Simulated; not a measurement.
The cost of calculations on CH2AlClOS

CH2AlClOS (SMILES S[CH]1[O][Al]1[Cl]) has 7 atoms, and is taken here as neutral and with spin multiplicity 1. A run at the CCSD(T)/def2-TZVPP level (216 basis functions) finished in 2.2 min, on 2 threads of an Arm Neoverse V1.

Neighbour distances include: Al–Cl 2.06 Å, C–S 1.76 Å, Al–O 1.69 Å, Al–C 1.88 Å. Single points, computed with an electronic-structure code. Hardware for each run: 2 threads of an Arm Neoverse V1.

Method      Basis                       Energy (hartree)  Correlation energy (hartree)  HOMO–LUMO gap (eV)  Dipole (D)  Wall time  Notes
LDA         def2-TZVPP (216 functions)  −1210.69467       –                             3.19                –           2.2 s
revPBE-D4   def2-TZVPP (216 functions)  −1215.25834       –                             3.34                –           3.5 s
B97M-V      def2-TZVPP (216 functions)  −1215.18361       –                             3.77                –           18 s
r²SCAN-D4   def2-TZVPP (216 functions)  −1215.34557       –                             3.82                1.71        8.5 s      also forces
HSE06-D4    def2-TZVPP (216 functions)  −1214.93224       –                             4.56                –           6.5 s
PBE0-D4     def2-TZVPP (216 functions)  −1214.95865       –                             5.33                –           6.0 s
r²SCANh-D4  def2-TZVPP (216 functions)  −1215.33204       –                             4.56                –           10 s
B2PLYP      def2-TZVPP (216 functions)  −1215.03138       –                             –                   –           8.5 s      17 frozen orbitals
MP2         def2-QZVPP (384 functions)  −1213.90330       −0.90387                      –                   –           30 s       17 frozen orbitals
RPA@PBE     def2-TZVPP (216 functions)  −1214.23943       −1.34184                      –                   –           7.5 s      17 frozen orbitals
CCSD(T)     def2-TZVPP (216 functions)  −1213.87336       −0.91034                      –                   –           2.2 min    17 frozen orbitals

At the same numerical settings on the same kind of machine, B2PLYP/def2-TZVPP took about 3.9 times as long as LDA/def2-TZVPP, RPA@PBE/def2-TZVPP about 3.5 times and CCSD(T)/def2-TZVPP about 61 times. No ratio to LDA/def2-TZVPP is drawn for r²SCAN-D4/def2-TZVPP or MP2/def2-QZVPP, since the runs differ in settings.

The CCSD(T)/def2-TZVPP run was launched with:
    dft run in.yaml --threads 2 --pin off --events-out ev --progress --plain --max-ram 4352MiB

Each time is the wall time of a single run on a host shared with other jobs, which makes it rough. The program was a development build of December 2026, and later builds may differ in speed. Unless noted, its times include a search for a lower state from other starts. The results hold for the settings shown, and need not be converged.
